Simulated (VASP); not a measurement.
# Cd3S3 at 3 levels of theory: results, times and hardware

The system is an interface cell of composition Cd3S3. A run at the HSE06 level (6 atoms, 4×4×2 k mesh) took 57 min in VASP, with 1 MPI rank on an Intel Xeon.

Cell: 6 atoms, edges of 4.119, 4.119 and 10.088 Å, angles of 90°, 90° and 120°. Single points with forces and stress, run with VASP 6.6.1. Settings: no spin polarisation.
- PBEsol (plane waves to 400 eV with PAW (Cd, S); 6×6×3 mesh; also fields on a grid): 94 s with 1 MPI rank on an AMD EPYC (Zen 3); gap 1.01 eV, largest force 0.001 eV/Å
- r²SCAN (plane waves to 440 eV with PAW (Cd, S); 4×4×2 mesh): 66 s with 1 MPI rank on an Intel Xeon Platinum 8481C (Sapphire Rapids); gap 1.60 eV, largest force 0.012 eV/Å
- HSE06 (plane waves to 400 eV with PAW (Cd, S); 4×4×2 mesh; also fields on a grid): 57 min with 1 MPI rank on an Intel Xeon; gap 2.18 eV, largest force 0.010 eV/Å

No ratio to PBEsol is drawn for r²SCAN or HSE06, since the runs differ in hardware and settings. The times of r²SCAN and HSE06 include a first step with PBE, which took 20 s and 28 s.

Each step of the HSE06 run was launched with `mpirun -np 1 vasp_std > vasp.out`.

Times are wall-clock times, each measured once on a host shared with other jobs, which makes it rough. Gaps lie between the cell's highest filled and lowest empty level on the k mesh. Results belong to these settings; their convergence is not shown here.
